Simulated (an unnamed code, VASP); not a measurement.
# What r²SCAN cost for Ni

The system is a crystal of composition Ni. A relaxation of cell and atoms at the r²SCAN level (1 atom, 10×10×10 k mesh) needed 6.5 min in VASP, with 1 MPI rank on an Intel Xeon 6975P-C (Granite Rapids).

Starting cell: 1 atom, space group I4/mmm, edges of 2.362 Å, angles of 108°, 108° and 112.4°, 10.13 Å³ per atom. Relaxation of cell and atoms, run with VASP 6.6.1. Further output: populations. Settings: plane waves to 600 eV with PAW (Ni); a 10×10×10 k mesh; spin-polarised. r²SCAN took 6.5 min with 1 MPI rank on an Intel Xeon 6975P-C (Granite Rapids). Result: relaxed volume 10.64 Å³/atom, no gap, net moment 0.71 μB.

The time of r²SCAN includes a first step with PBE, which took 7.9 s.

Starting cell: 1 atom, space group I4/mmm, edges of 2.354 Å, angles of 107.9°, 107.9° and 112.7°, 10.02 Å³ per atom. Relaxation of cell and atoms, run with the unnamed code. Further output: populations. Settings: plane waves to 420 eV with PAW; a 10×10×10 k mesh; spin-polarised; PBEsol. Result: relaxed volume 10.50 Å³/atom, no gap, net moment 0.65 μB.

Each step of the r²SCAN run was launched with `mpirun -np 1 vasp_std > vasp.out`.

Times are wall-clock times, each measured once on a shared host, where other jobs can slow it. The unnamed code was a development build of December 2026. The results hold for the settings shown, and need not be converged.
